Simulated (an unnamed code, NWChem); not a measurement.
# The cost of calculations on C2H2O3

C2H2O3 (SMILES O=CO[CH][O-]) has 7 atoms, and is taken here with a charge of −1 and with spin multiplicity 2.

Neighbour distances: C–O 1.25 to 1.35 Å, C–H 1.10 Å. Single points with forces, run with NWChem 7.3.0. Settings: unrestricted.
- HF (3-21G, 49 functions): 4.2 s on 1 thread of an AMD EPYC 9R45 (Zen 5); energy −299.71488 hartree
- B3LYP (6-31G*, 79 functions; Cartesian functions): 27 s on 1 thread of an AMD EPYC 9R45 (Zen 5); energy −303.04746 hartree
- PBE0 (def2-SVP): 35 s on 1 thread of an AMD EPYC 9R14 (Zen 4); energy −302.50261 hartree

No ratio to HF/3-21G is drawn for B3LYP/6-31G* or PBE0/def2-SVP, since the runs differ in hardware or settings. The highest filled level lies above zero in at least one run, where the extra charge is then held only by the finite basis.

Another geometry was used too. Neighbour distances: C–O 1.18 to 1.37 Å, C–H 1.10 Å. Single point, computed with the unnamed code. Settings: x2c-TZVPPall (183 functions); unrestricted; PBE-QIDH (5 frozen orbitals) on 2 threads of an Arm Neoverse V1. Result: energy −302.97731 hartree.

The PBE-QIDH/x2c-TZVPPall run was launched with `dft run in.yaml --threads 2 --pin off --events-out ev --progress --plain --max-ram 4352MiB`.

Times are wall-clock times, each measured once on a shared host, where other jobs can slow it. The results hold for the settings shown, and need not be converged.
